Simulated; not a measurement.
# CoSi31: results and run times by method

The system is a supercell of composition CoSi31 with a charge of +2 per cell. A run at the HSE06 level (32 atoms, 1×1×1 shifted k mesh) needed 41 s, on one NVIDIA H100 GPU and 2 threads of an AMD EPYC 7R13 (Zen 3), building on an earlier run. Every run below took under a minute.

Cell: 32 atoms, edges of 9.474 Å, angles of 109.5°, 20.46 Å³ per atom. Single points with forces, computed with an electronic-structure code. Settings: a 1×1×1 shifted k mesh; spin-polarised; total moment held. Hardware for each run: one NVIDIA H100 GPU and 2 threads of an AMD EPYC 7R13 (Zen 3).

| Method | Basis | Gap (eV) | Largest force (eV/Å) | Net moment (μB) | Wall time | Notes |
| --- | --- | --- | --- | --- | --- | --- |
| PBE | PAW (an earlier set), 550 eV | 0.07 | 0.017 | 1.00 | 6.4 s |  |
| r²SCAN | PAW (an earlier set), 500 eV | 0.12 | 0.050 | 1.00 | 6.1 s |  |
| HSE06 | PAW (an earlier set), 420 eV | – | 0.534 | – | 41 s | started from an earlier run; also populations, field gradients and analysis of states |

No ratio to PBE is drawn for r²SCAN or HSE06, since the runs differ in settings. At one k point in this cell, the results of HSE06 may be off.

Times are wall-clock times, each measured once on a host shared with other jobs, which makes it rough. Other jobs may have used the GPU too. The program was a development build of December 2026, and later builds may differ in speed. With spin, its times can include a search for a lower state. Gaps lie between the cell's highest filled and lowest empty level on the k mesh. The 1×1×1 mesh is coarse, and a denser one would cost more. Some runs may not have reached the lowest state. The results hold for the settings shown, and need not be converged.
